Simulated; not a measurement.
# The cost of calculations on CH6Ge2S

CH6Ge2S (SMILES [CH3][GeH]1[S][GeH2]1) has 10 atoms, and is taken here as neutral and with spin multiplicity 1. A run at the CCSD(T)/def2-SVP level (126 basis functions) took 73 s, on 2 threads of an AMD EPYC (Zen 3). Every run below took under five minutes.

Neighbour distances include: Ge–Ge 2.37 Å, Ge–S 2.28 to 2.29 Å, Ge–C 1.96 Å, Ge–H 1.54 Å. Single points, run with an electronic-structure code. Hardware for each run: 2 threads of an AMD EPYC (Zen 3).
- PBE0 (def2-TZVPD, 245 functions; also forces): 53 s; energy −4593.26596 hartree, HOMO–LUMO gap 6.20 eV, dipole 2.64 D
- MP2 (def2-TZVPP, 253 functions; 24 frozen orbitals): 38 s; energy −4590.54568 hartree, correlation energy −0.86222 hartree
- CCSD(T) (def2-SVP, 126 functions; 24 frozen orbitals): 73 s; energy −4589.75834 hartree, correlation energy −0.78863 hartree

No ratio to PBE0/def2-TZVPD is drawn for MP2/def2-TZVPP or CCSD(T)/def2-SVP, since the runs differ in settings.

Another geometry was used too. Neighbour distances include: Ge–Ge 2.45 Å, Ge–S 2.13 to 2.49 Å, Ge–C 1.99 Å, Ge–H 1.54 Å. Single point, computed with an electronic-structure code. Settings: def2-SVP (126 functions); no search from other starts. r²SCAN-D4 took 6.3 s on 2 threads of an AMD EPYC (Zen 3). Result: energy −4593.19116 hartree.

The CCSD(T)/def2-SVP run was launched with `dft run input.yaml --threads 2 --pin off --max-ram 4350MiB --events-out events.jsonl --progress --plain --runs-dir runs`.

Each time is the wall time of a single run on a host shared with other jobs, which makes it rough. The program was a development build of December 2026, and later builds may differ in speed. Unless noted, its times include a search for a lower state from other starts. Results belong to these settings; their convergence is not shown here.
